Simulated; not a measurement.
The cost of calculations on CH4Na2Si

CH4Na2Si (SMILES C[SiH+][Na-][Na]) has 8 atoms, and is taken here as neutral and with spin multiplicity 1. A run at the r²SCAN-D4/def2-SVP level (82 basis functions) needed 10 s, on 2 threads of an Intel Xeon at 2.5 GHz (Skylake/Cascade Lake). Every run below took under a minute.

Neighbour distances include: Na–Si 2.80 Å, Na–Na 2.84 Å, Si–C 1.90 Å, Si–H 1.49 Å. Single points, run with an electronic-structure code. Each run used 2 threads of an Intel Xeon at 2.5 GHz (Skylake/Cascade Lake).

Method     Basis                    Energy (hartree)  Wall time  Notes
r²SCAN-D4  def2-SVP (82 functions)  −654.16482        10 s       no search from other starts
HF         STO-3G (36 functions)    −644.69835        2.4 s

No cost ratio is given, since the runs differ in settings. A busy host probably lengthened the runs of r²SCAN-D4/def2-SVP and HF/STO-3G.

The r²SCAN-D4/def2-SVP run was launched with:
    dft run input.yaml --threads 2 --pin off --max-ram 4350MiB --events-out events.jsonl --progress --plain --runs-dir runs

Times are wall-clock times, each measured once on a host shared with other jobs, which makes it rough. The program was a development build of December 2026, and later builds may differ in speed. Unless noted, its times include a search for a lower state from other starts. The results hold for the settings shown, and need not be converged.
